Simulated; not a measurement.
# The cost of calculations on CH6BSi

CH6BSi has 9 atoms, and is taken here as neutral and with spin multiplicity 2. A run at the B3LYP/def2-TZVP level (135 basis functions) needed 5.7 s, on 1 thread of an Arm Neoverse V1. Every run below took under ten seconds.

Neighbour distances include: B–Si 2.02 Å, B–C 1.51 Å, Si–H 1.50 Å, C–H 1.10 Å. Single points, computed with an electronic-structure code. Settings: def2-TZVP (135 functions); unrestricted. Each one ran with 1 thread of an Arm Neoverse V1.
- PBE: 4.5 s; energy −355.73925 hartree
- B3LYP: 5.7 s; energy −356.03683 hartree

No cost ratio is given, because of searches for a lower state.

Another geometry was used too. Neighbour distances include: B–Si 1.99 Å, B–C 1.46 Å, Si–H 1.47 Å, C–H 1.08 Å. Single point, computed with an electronic-structure code. Settings: def2-SVP (76 functions); unrestricted; no search from other starts. r²SCAN-D4 took 3.3 s on 1 thread of an Arm Neoverse V1. Result: energy −355.75337 hartree.

The B3LYP/def2-TZVP run was launched with `dft run in.yaml --threads 1 --pin off --max-ram 3480MiB --events-out events.jsonl --progress --plain --runs-dir runs`.

Times are wall-clock times, each measured once on a host shared with other jobs, which makes it rough. The times of the program are those of a development build of December 2026. Unless noted, its times include a search for a lower state from other starts. The results hold for the settings shown, and need not be converged.
